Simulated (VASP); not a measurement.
# Hf7N8 at 2 levels of theory: results, times and hardware

The system is a supercell of composition Hf7N8. A run at the r²SCAN level (15 atoms, 3×3×3 k mesh) finished in 8.1 min in VASP, with 1 MPI rank on an Intel Xeon Platinum 8259CL (Cascade Lake). Every run below took under ten minutes.

Starting cell: 15 atoms, edges of 6.381 Å, angles of 60°, 12.25 Å³ per atom. Relaxation of the atoms, computed with VASP 6.6.1. Settings: plane waves to 520 eV with PAW (Hf_pv, N); a 2×2×2 k mesh; no spin polarisation. PBE-D4 took 2.4 min with 1 MPI rank on an Intel Xeon Platinum 8488C (Sapphire Rapids). Result: no gap.

Another structure of this composition: 15 atoms, edges of 6.943 Å, angles of 60°, 15.78 Å³ per atom. Single point with forces and stress, run with VASP 6.6.1. Settings: plane waves to 580 eV with PAW (Hf_pv, N); a 3×3×3 k mesh; no spin polarisation. r²SCAN took 8.1 min with 1 MPI rank on an Intel Xeon Platinum 8259CL (Cascade Lake). Result: no gap, pressure −8.1 GPa, largest force 2.333 eV/Å.

The forces show that the atoms are well away from equilibrium. The time of r²SCAN includes a first step with PBE, which took 2.0 min.

Each step of the r²SCAN run was launched with `mpirun -np 1 vasp_std > vasp.out`.

Each time is the wall time of a single run on a host shared with other jobs, which makes it rough. The 2×2×2 mesh is coarse, and a denser one would cost more. Results belong to these settings; their convergence is not shown here.
